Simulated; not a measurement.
# What PBE and r²SCAN cost for PtNiSi2

The system is a crystal of composition PtNiSi2. A run at the r²SCAN level (8 atoms, 8×12×6 k mesh) took 3.7 min, on 4 threads of an Intel Xeon at 2.5 GHz (Skylake/Cascade Lake).

Cell: 8 atoms, space group P2_1/m, edges of 5.333, 3.519 and 5.898 Å, angles of 90°, 90.3° and 90°, 13.84 Å³ per atom. Single points with forces, stress, bands on a path, DOS, Bader charges, populations and fields on a grid, run with an electronic-structure code. Settings: an 8×12×6 k mesh; no spin polarisation. Hardware for each run: 4 threads of an Intel Xeon at 2.5 GHz (Skylake/Cascade Lake).
- PBE (plane waves to 420 eV with PAW): 2.6 min; no gap, pressure 0.0 GPa, largest force 0.002 eV/Å
- r²SCAN (plane waves to 500 eV with PAW): 3.7 min; no gap, pressure −4.4 GPa, largest force 0.155 eV/Å

No ratio is drawn from the two times, since the runs differ in settings.

The r²SCAN run was launched with `dft run input.yaml --threads 4 --pin off --max-ram 8192MiB --backend cpu --events-out ev --progress --plain --runs-dir out`.

Each time is the wall time of a single run on a shared host, where other jobs can slow it. The program was a development build of December 2026, and later builds may differ in speed. Results belong to these settings; their convergence is not shown here.
